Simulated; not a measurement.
# The cost of calculations on W32HSe64

The system is a supercell of composition W32HSe64 with a charge of −1 per cell. A run at the HSE06 level (97 atoms, 1×1×1 shifted k mesh) took 80 s, on one NVIDIA H100 GPU and 4 threads of an AMD EPYC 7R13 (Zen 3), building on an earlier run. Every run below took under five minutes.

Cell: 97 atoms, edges of 13.000, 13.000 and 12.826 Å, angles of 90°, 90° and 120°, 19.35 Å³ per atom. Single points with forces, computed with an electronic-structure code. Settings: no spin polarisation. Hardware for each run: one NVIDIA H100 GPU and 4 threads of an AMD EPYC 7R13 (Zen 3).
- PBE (plane waves to 420 eV with PAW (an earlier set); 2×2×2 shifted mesh; started from an earlier run; also populations and analysis of states): 33 s; gap 0.64 eV, largest force 0.051 eV/Å
- r²SCAN (plane waves to 500 eV with PAW (an earlier set); 1×1×1 shifted mesh): 5.5 s; gap 0.74 eV, largest force 0.386 eV/Å
- HSE06 (plane waves to 420 eV with PAW (an earlier set); 1×1×1 shifted mesh; started from an earlier run; also populations and analysis of states): 80 s; gap 1.00 eV, largest force 0.559 eV/Å

No ratio to PBE is drawn for r²SCAN or HSE06, since the runs differ in settings.

Each time is the wall time of a single run on a host shared with other jobs, which makes it rough. Other jobs may have used the GPU too. The times of the program are those of a development build of December 2026. Gaps lie between the cell's highest filled and lowest empty level on the k mesh. The results hold for the settings shown, and need not be converged.
